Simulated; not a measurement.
# How long does PBE0 take for CH5OSe?

CH5OSe has 8 atoms, and is taken here as neutral and with spin multiplicity 2. A run at the PBE0-D4/def2-SVP level (85 basis functions) finished in 2.9 min, on 4 threads of an Arm Neoverse V1.

Neighbour distances at the start: C–O 1.35 Å, Se–H 1.48 to 1.50 Å, C–H 1.12 to 1.13 Å. No bond of normal length joins H2Se and CH3O, which come within 2.26 Å. Geometry optimisation, run with an electronic-structure code. Settings: def2-SVP (85 functions); unrestricted. PBE took 26 s on 2 threads of an Intel Xeon 6975P-C (Granite Rapids). Result: energy −2516.95331 hartree, dipole 2.47 D.

Another geometry was used too. Neighbour distances: C–O 1.39 Å, Se–H 1.47 Å, C–H 1.10 to 1.11 Å. No bond of normal length joins H, HSe and CH3O, which come within 1.26 Å. The geometry need not be a minimum. Single point with forces, computed with an electronic-structure code. Settings: def2-SVP (85 functions); unrestricted. PBE0-D4 took 2.9 min on 4 threads of an Arm Neoverse V1. Result: energy −2517.00333 hartree.

The PBE0-D4 run was launched with `dft run in.yaml --threads 4 --pin off --events-out ev --progress --plain --max-ram 9574MiB`.

Each time is the wall time of a single run on a shared host, where other jobs can slow it. The program was a development build of December 2026, and later builds may differ in speed. Unless noted, its times include a search for a lower state from other starts. The results hold for the settings shown, and need not be converged.
